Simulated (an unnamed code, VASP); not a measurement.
# The cost of calculations on Be2C

The system is a crystal of composition Be2C. A run at the G₀W₀+BSE@PBE level (3 atoms, 6×6×6 k mesh) needed 4.5 min in VASP, with 4 MPI ranks on an Intel Xeon Platinum 8375C (Ice Lake).

Cell: 3 atoms, space group Fm-3m, edges of 3.055 Å, angles of 60°, 6.72 Å³ per atom. Single points, run with the unnamed code. Settings: no spin polarisation.

| Method | Basis | k mesh | Gap (eV) | Pressure (GPa) | Correlation energy (eV/atom) | Hardware | Notes |
| --- | --- | --- | --- | --- | --- | --- | --- |
| PBE | PAW, 420 eV | 8×8×8 | 1.17 | 1.0 | – | 4 threads, Arm Neoverse N1 | also forces, stress and fields on a grid |
| r²SCAN | PAW, 500 eV | 8×8×8 | 1.53 | 0.0 | – | 2 threads, Arm Neoverse V1 | also forces and stress |
| HF | PAW, 420 eV | 8×8×8 | 7.86 | 3.8 | – | 1 × NVIDIA H100 + 2 threads, AMD EPYC 7R13 (Zen 3) | also forces, stress and bands on a path |
| HSE06 | PAW, 420 eV | 8×8×8 | 1.91 | −2.2 | – | 4 threads, Arm Neoverse V1 | also forces, stress and bands on a path |
| PBE0 | PAW, 420 eV | 8×8×8 | 2.60 | −2.2 | – | 1 × NVIDIA H100 + 2 threads, AMD EPYC 7R13 (Zen 3) | also forces, stress and bands on a path |
| RPA@PBE | norm-conserving potentials, 1800 eV | 6×6×6 | – | – | −5.250 | 1 × NVIDIA H100 + 4 threads, AMD EPYC 7R13 (Zen 3) | response to 365 eV, extrapolated |
| G₀W₀@LDA | PAW, 420 eV | 6×6×6 | 1.91 | – | – | 2 threads, Arm Neoverse V1 | 75 empty bands; screening to 140 eV; contour deformation |
| G₀W₀@PBE | PAW, 420 eV | 8×8×8 | 2.05 | – | – | 1 × NVIDIA H100 + 2 threads, AMD EPYC 7R13 (Zen 3) | 274 empty bands; screening to 300 eV; contour deformation |
| G₀W₀@PBE0 | PAW, 420 eV | 8×8×8 | 2.46 | – | – | 1 × NVIDIA H100 + 2 threads, AMD EPYC 7R13 (Zen 3) | 149 empty bands; screening to 220 eV; contour deformation |

No ratio to PBE is drawn for the higher levels, since the runs differ in hardware and settings. The gap is 0.74 eV wider with HSE06 than with PBE. The 1.91 eV of G₀W₀@LDA is a quasiparticle gap; its starting point has 1.19 eV.

Another cell: 3 atoms, space group Fm-3m, edges of 3.062 Å, angles of 60°, 6.77 Å³ per atom. Single points, run with VASP 6.6.1. Settings: no spin polarisation.

| Method | Basis | k mesh | Gap (eV) | Lowest direct exciton (eV) | Pressure (GPa) | Wall time | Hardware | Notes |
| --- | --- | --- | --- | --- | --- | --- | --- | --- |
| PBE | PAW (Be, C), 400 eV | 4×4×4 | 1.12 | – | – | 15 s | 1 MPI rank, Intel Xeon Platinum 8488C (Sapphire Rapids) | also bands on a path |
| r²SCAN | PAW (Be, C), 660 eV | 6×6×6 | 1.52 | – | −0.5 | 25 s | 1 MPI rank, AMD EPYC 7R13 (Zen 3) | also fields on a grid |
| PBE0 | PAW (Be, C), 520 eV | 8×8×8 | 2.58 | – | −3.2 | 5.0 min | 4 MPI ranks, Intel Xeon Platinum 8559C (Emerald Rapids) | PRECFOCK = Fast; also bands on a path |
| G₀W₀@PBE | PAW (Be_GW, C_GW), 500 eV | 3×3×3 | 3.13 | – | – | 6.3 s | 4 MPI ranks, Intel Xeon 6975P-C (Granite Rapids) | 136 bands; screening to 200 eV; PRECFOCK = Fast |
| G₀W₀+BSE@PBE | PAW (Be_GW, C_GW), 420 eV | 6×6×6 | 1.92 | 4.86 | – | 4.5 min | 4 MPI ranks, Intel Xeon Platinum 8375C (Ice Lake) | 154 bands; screening to 160 eV; BSE over 4 filled and 8 empty bands; PRECFOCK = Fast in GW |

No ratio to PBE is drawn for the higher levels, since the runs differ in hardware and settings. The 3.13 eV of G₀W₀@PBE is a quasiparticle gap; its starting point has 2.37 eV. The exciton of G₀W₀+BSE@PBE is to be compared with that run's direct quasiparticle gap of 5.23 eV. The times of r²SCAN and PBE0 include a first step with PBE, which took 5.1 s and 4.2 s. Of the 4.5 min for G₀W₀+BSE@PBE, the GW step itself took 1.9 min and the BSE step took 2.5 min.

The starting cell is the same as just above. Relaxations of cell and atoms, run with VASP 6.6.1. Settings: no spin polarisation.

| Method | Basis | k mesh | Relaxed volume (Å³/atom) | Gap (eV) | Wall time | Hardware |
| --- | --- | --- | --- | --- | --- | --- |
| RPBE | PAW (Be, C), 600 eV | 8×8×8 | 6.90 | 1.13 | 21 s | 1 MPI rank, Intel Xeon Platinum 8259CL (Cascade Lake) |
| r²SCAN-D4 | PAW (Be, C), 660 eV | 8×8×8 | 6.70 | 1.53 | 2.9 min | 1 MPI rank, Intel Xeon Platinum 8259CL (Cascade Lake) |
| HSE06 | PAW (Be, C), 600 eV | 6×6×6 | 6.66 | 1.91 | 19 min | 1 × NVIDIA H100 + 1 MPI rank, AMD EPYC 7R13 (Zen 3) |

No ratio to RPBE is drawn for r²SCAN-D4 or HSE06, since the runs differ in hardware or settings. The times of r²SCAN-D4 and HSE06 include a first relaxation with PBE, which took 16 s and 11 s. A busy host probably lengthened the run of HSE06.

Each step of the G₀W₀+BSE@PBE run was launched with `mpirun -np 4 vasp_std > vasp.out`.

Times are wall-clock times, each measured once on a shared host, where other jobs can slow it. Other jobs may have used the GPU too. Gaps are read on the k mesh, which can miss the band edges. The 3×3×3 mesh is coarse, and a denser one would cost more. The results hold for the settings shown, and need not be converged.
